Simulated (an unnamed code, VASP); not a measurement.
# What r²SCAN cost for Sr4SeS3

The system is a crystal of composition Sr4SeS3. A relaxation of cell and atoms at the r²SCAN+rVV10 level (8 atoms, 6×6×2 k mesh) needed 1.8 h in VASP, with 1 MPI rank on an Intel Xeon.

Starting cell: 8 atoms, space group Pmm2, edges of 4.528, 3.950 and 11.771 Å, angles of 90°, 26.32 Å³ per atom. Relaxation of cell and atoms, computed with VASP 6.6.1. Settings: plane waves to 550 eV with PAW (S, Se, Sr_sv); a 6×6×2 k mesh; no spin polarisation. r²SCAN+rVV10 took 1.8 h with 1 MPI rank on an Intel Xeon. Result: relaxed volume 27.04 Å³/atom, gap 2.47 eV.

The time of r²SCAN+rVV10 includes a first relaxation with PBE, which took 34 min.

Starting cell: 8 atoms, space group Pmm2, edges of 4.219, 4.745 and 11.375 Å, angles of 90°, 28.46 Å³ per atom. Relaxation of cell and atoms, run with the unnamed code. Settings: plane waves to 420 eV with PAW; a 6×4×2 k mesh; no spin polarisation; PBEsol. Result: relaxed volume 26.32 Å³/atom, gap 1.94 eV.

Each step of the r²SCAN+rVV10 run was launched with `mpirun -np 1 vasp_std > vasp.out`.

Times are wall-clock times, each measured once on a host shared with other jobs, which makes it rough. Gaps are read on the k mesh, which can miss the band edges. Results belong to these settings; their convergence is not shown here.
